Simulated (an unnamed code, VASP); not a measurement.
# How long does HSE06 take for IrAu2?

The system is a crystal of composition IrAu2. A run at the HSE06 level (6 atoms, 3×3×3 k mesh) finished in 20 min in VASP, with 1 MPI rank on an Intel Xeon Platinum 8488C (Sapphire Rapids).

Cell: 6 atoms, space group I4/mcm, edges of 4.863 Å, angles of 106.2°, 106.2° and 116.2°, 14.60 Å³ per atom. Single points with forces and stress, computed with VASP 6.6.1. Settings: no spin polarisation.

| Method | Basis | k mesh | Gap (eV) | Pressure (GPa) | Largest force (eV/Å) | Wall time | Hardware | Notes |
| --- | --- | --- | --- | --- | --- | --- | --- | --- |
| PBE | PAW (Au, Ir), 500 eV | 9×9×8 | none | 61.6 | 0.465 | 13 min | 1 MPI rank, AMD EPYC (Zen 5) | symmetry off |
| HSE06 | PAW (Au, Ir), 400 eV | 3×3×3 | none | 55.0 | 0.314 | 20 min | 1 MPI rank, Intel Xeon Platinum 8488C (Sapphire Rapids) |  |

No cost ratio is given, since the runs differ in hardware and settings. The time of HSE06 includes a first step with PBE, which took 9.5 s.

Another cell: 6 atoms, space group I4/mcm, edges of 4.921, 4.924 and 4.924 Å, angles of 104.5°, 120° and 60°, 14.92 Å³ per atom. Single point with forces and stress, run with the unnamed code. Settings: plane waves to 500 eV with PAW; a 5×5×5 k mesh; no spin polarisation; r²SCAN. Result: no gap, pressure 48.2 GPa, largest force 0.971 eV/Å.

The forces show that the atoms are well away from equilibrium.

Each step of the HSE06 run was launched with `mpirun -np 1 vasp_std > vasp.out`.

Each time is the wall time of a single run on a host shared with other jobs, which makes it rough. The 3×3×3 mesh is coarse, and a denser one would cost more. Results belong to these settings; their convergence is not shown here.
